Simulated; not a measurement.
# How long does CCSD(T) take for C4H7BN2O2?

C4H7BN2O2 (SMILES Cn1ccnc1B(O)O) has 16 atoms, and is taken here as neutral and with spin multiplicity 1. A run at the CCSD(T)/def2-SVP level (161 basis functions) needed 53 s, on 4 threads of an Arm Neoverse V2.

Neighbour distances include: C–N 1.34 to 1.45 Å, B–O 1.36 to 1.37 Å, C–C 1.38 Å, B–C 1.56 Å. Single points, run with an electronic-structure code. Hardware for each run: 4 threads of an Arm Neoverse V2.

| Method | Basis | Energy (hartree) | Correlation energy (hartree) | HOMO–LUMO gap (eV) | Dipole (D) | Wall time | Notes |
| --- | --- | --- | --- | --- | --- | --- | --- |
| PBE0 | def2-SVPD (242 functions) | −440.77864 | – | 6.25 | 3.04 | 6.3 s | also forces |
| MP2 | def2-TZVPP (377 functions) | −440.77553 | −1.62321 | – | – | 9.9 s | 9 frozen orbitals |
| CCSD(T) | def2-SVP (161 functions) | −440.05228 | −1.40258 | – | – | 53 s | 9 frozen orbitals |

No ratio to PBE0/def2-SVPD is drawn for MP2/def2-TZVPP or CCSD(T)/def2-SVP, since the runs differ in settings.

Another geometry was used too. Neighbour distances include: C–N 1.33 to 1.43 Å, B–O 1.36 Å, C–C 1.37 Å, B–C 1.56 Å. Single point, run with an electronic-structure code. Settings: def2-SVP (161 functions); no search from other starts. r²SCAN-D4 took 1.9 s on 4 threads of an Arm Neoverse V2. Result: energy −441.00327 hartree.

The CCSD(T)/def2-SVP run was launched with `dft run input.yaml --threads 4 --pin off --max-ram 7830MiB --events-out events.jsonl --progress --plain --runs-dir runs`.

Times are wall-clock times, each measured once on a shared host, where other jobs can slow it. The times of the program are those of a development build of December 2026. Unless noted, its times include a search for a lower state from other starts. Results belong to these settings; their convergence is not shown here.
